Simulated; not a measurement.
# What MP2 and CCSD(T) cost for C3H11GaOSi

C3H11GaOSi (SMILES CO[CH]([SiH3])[GaH][CH3]) has 17 atoms, and is taken here as neutral and with spin multiplicity 1. A run at the CCSD(T)/def2-SVP level (161 basis functions) finished in 35 s, on 2 threads of an AMD EPYC 9R45 (Zen 5). Every run below took under a minute.

Neighbour distances include: Ga–C 1.96 to 1.99 Å, Si–C 1.90 Å, C–O 1.39 to 1.42 Å, Ga–H 1.58 Å. Single points, computed with an electronic-structure code. Each one ran with 2 threads of an AMD EPYC 9R45 (Zen 5).
- MP2 (def2-TZVPP, 368 functions; 18 frozen orbitals): 9.0 s; energy −2408.22265 hartree, correlation energy −1.12829 hartree
- CCSD(T) (def2-SVP, 161 functions; 18 frozen orbitals): 35 s; energy −2407.55086 hartree, correlation energy −1.02912 hartree

No ratio is drawn from the two times, since the runs differ in settings.

The CCSD(T)/def2-SVP run was launched with `dft run input.yaml --threads 2 --pin off --max-ram 5220MiB --events-out events.jsonl --progress --plain --runs-dir runs`.

Times are wall-clock times, each measured once on a shared host, where other jobs can slow it. The program was a development build of December 2026, and later builds may differ in speed. Unless noted, its times include a search for a lower state from other starts. The results hold for the settings shown, and need not be converged.
